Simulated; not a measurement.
Timings for C4Sn: PBE, CCSD(T) and more

C4Sn has 5 atoms, and is taken here as neutral and with spin multiplicity 1. A run at the CCSD(T)/def2-TZVPP level (174 basis functions) took 48 s, on 4 threads of an Arm Neoverse V1, building on an earlier run. Every run below took under a minute.

Neighbour distances: Sn–C 2.15 Å, C–C 1.38 to 1.60 Å. Single points, run with an electronic-structure code. Settings: no search from other starts; core potential; started from an earlier run. Hardware for each run: 4 threads of an Arm Neoverse V1.

Method     Basis                       Energy (hartree)  Correlation energy (hartree)  HOMO–LUMO gap (eV)  Dipole (D)  Wall time  Notes
LDA        def2-TZVP (174 functions)   −364.74706        –                             1.20                –           0.90 s
PBE-D4     def2-TZVP (174 functions)   −366.29637        –                             1.24                5.33        1.6 s      also forces
r²SCAN-D4  def2-TZVP (174 functions)   −366.46568        –                             1.45                –           3.0 s
B3LYP-D4   def2-TZVP (174 functions)   −366.54602        –                             2.51                –           2.1 s
PBE0-D4    def2-TZVP (174 functions)   −366.29130        –                             2.89                –           1.9 s
CCSD(T)    def2-TZVPP (174 functions)  −365.48772        −0.93356                      –                   –           48 s       8 frozen orbitals

No ratio to PBE-D4/def2-TZVP is drawn for the higher levels, since the runs differ in settings.

The CCSD(T)/def2-TZVPP run was launched with:
    dft run in.yaml --threads 4 --pin off --events-out ev --progress --plain --max-ram 4787MiB

Each time is the wall time of a single run on a host shared with other jobs, which makes it rough. The program was a development build of December 2026, and later builds may differ in speed. Results belong to these settings; their convergence is not shown here.
